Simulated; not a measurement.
# CdSi2NH7O at 2 levels of theory: results, times and hardware

CdSi2NH7O has 12 atoms, and is taken here as neutral and with spin multiplicity 3, which need not be its ground state. A run at the PBE0/def2-SVPD level (181 basis functions) took 27 s, on 2 threads of an Arm Neoverse V2. Every run below took under a minute.

Neighbour distances include: Cd–O 1.96 Å, Cd–N 2.01 Å, Si–N 1.74 Å, Si–H 1.50 Å. Single point, computed with an electronic-structure code. Settings: def2-SVPD (181 functions); unrestricted; core potential. PBE0 took 27 s on 2 threads of an Arm Neoverse V2. Result: energy −880.10362 hartree.

Another geometry was used too. Neighbour distances include: Cd–O 1.96 Å, Cd–N 2.01 Å, Si–N 1.72 Å, Si–H 1.49 Å. Single point with forces, run with an electronic-structure code. Settings: def2-mTZVP (141 functions); unrestricted; core potential. PBEsol-D4 took 7.0 s on 4 threads of an Intel Xeon 6975P-C (Granite Rapids). Result: energy −878.66904 hartree, dipole 2.06 D.

The PBE0/def2-SVPD run was launched with `dft run input.yaml --threads 2 --pin off --max-ram 6090MiB --events-out events.jsonl --progress --plain --runs-dir runs`.

Times are wall-clock times, each measured once on a host shared with other jobs, which makes it rough. The program was a development build of December 2026, and later builds may differ in speed. Unless noted, its times include a search for a lower state from other starts. The results hold for the settings shown, and need not be converged.
